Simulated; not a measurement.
What PBE and RPA@PBE cost for Zn3H12Se3

Zn3H12Se3 has 18 atoms, and is taken here as neutral and with spin multiplicity 1. A run at the RPA@PBE/def2-SVP level (249 basis functions) needed 9.5 s, on 4 threads of an Intel Xeon at 2.6 GHz, building on an earlier run. Every run below took under a minute.

Neighbour distances: Zn–Se 2.98 Å, Se–H 1.47 Å, Zn–H 1.56 to 1.57 Å. Single points, computed with an electronic-structure code. Settings: no search from other starts. Each run used 4 threads of an Intel Xeon at 2.6 GHz.

Method     Basis                        Energy (hartree)  Correlation energy (hartree)  HOMO–LUMO gap (eV)  Dipole (D)  Wall time  Notes
PBE-D4     def2-SVP (249 functions)     −12546.36583      –                             4.22                –           3.2 s      started from an earlier run
r²SCAN-D4  def2-TZVP (360 functions)    −12549.88806      –                             4.57                –           13 s       started from an earlier run
HF         STO-3G (120 functions)       −12398.87517      –                             7.38                –           9.0 s
HSE06      def2-mTZVPP (267 functions)  −12548.30022      –                             –                   0.36        13 s       also forces
PBE0-D4    def2-SVP (249 functions)     −12546.69483      –                             6.31                –           8.0 s      started from an earlier run
PBE-QIDH   def2-TZVP (360 functions)    −12546.55053      –                             –                   –           27 s       54 frozen orbitals; started from an earlier run
MP2        def2-SVP (249 functions)     −12539.89571      −1.72949                      –                   –           9.5 s      54 frozen orbitals; started from an earlier run
RPA@PBE    def2-SVP (249 functions)     −12540.53336      −2.48163                      –                   –           9.5 s      54 frozen orbitals; started from an earlier run

No ratio to PBE-D4/def2-SVP is drawn for the higher levels, because of different settings or a start from an earlier run.

The RPA@PBE/def2-SVP run was launched with:
    dft run in.yaml --threads 4 --pin off --events-out ev --progress --plain --max-ram 4787MiB

Each time is the wall time of a single run on a host shared with other jobs, which makes it rough. The times of the program are those of a development build of December 2026. Results belong to these settings; their convergence is not shown here.
